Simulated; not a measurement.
C54H36: results and run times by method

C54H36 (SMILES c1cc2ccc1-c1ccc(cc1)-c1ccc(cc1)-c1ccc(cc1)-c1ccc(cc1)-c1ccc(cc1)-c1ccc(cc1)-c1ccc(cc1)-c1ccc-2cc1) has 90 atoms, and is taken here as neutral and with spin multiplicity 1. A run at the RPA@PBE/def2-SVP level (936 basis functions) took 21 s, on one NVIDIA H100 GPU and 4 threads of an AMD EPYC 7R13 (Zen 3), building on an earlier run. Every run below took under a minute.

Neighbour distances: C–C 1.39 to 1.48 Å, C–H 1.10 Å. Single points, run with an electronic-structure code. Settings: no search from other starts. Each run used one NVIDIA H100 GPU and 4 threads of an AMD EPYC 7R13 (Zen 3).

Method     Basis                     Energy (hartree)  Correlation energy (hartree)  HOMO–LUMO gap (eV)  Dipole (D)  Wall time  Notes
BLYP-D4    def2-SVP (936 functions)  −2077.30561       –                             1.98                –           6.5 s      density fitting; started from an earlier run
PBE-D4     def2-SVP (936 functions)  −2075.44708       –                             1.99                0.01        9.6 s      density fitting; started from an earlier run; also forces
r²SCAN-D4  def2-SVP (936 functions)  −2076.77117       –                             2.14                0.02        12 s       density fitting; started from an earlier run; also forces
HF         6-31G (558 functions)     −2065.06107       –                             7.86                –           3.5 s      density fitting
B3LYP-D4   6-31G (558 functions)     −2079.16460       –                             3.18                –           7.5 s      density fitting
BHLYP-D4   def2-SVP (936 functions)  −2076.78686       –                             4.77                –           9.5 s      density fitting; started from an earlier run
PBE0-D4    def2-SVP (936 functions)  −2075.61929       –                             3.36                –           7.5 s      density fitting; started from an earlier run
RPA@PBE    def2-SVP (936 functions)  −2074.69961       −10.80175                     –                   –           21 s       54 frozen orbitals; started from an earlier run

No ratio to PBE-D4/def2-SVP is drawn for the higher levels, because of different settings or a start from an earlier run.

The RPA@PBE/def2-SVP run was launched with:
    dft run in.yaml --threads 4 --pin off --events-out ev --progress --plain --max-ram 46080MiB --backend cuda --devices 0, --max-vram 37GiB

Each time is the wall time of a single run on a host shared with other jobs, which makes it rough. Other jobs may have used the GPU too. The times of the program are those of a development build of December 2026. Results belong to these settings; their convergence is not shown here.
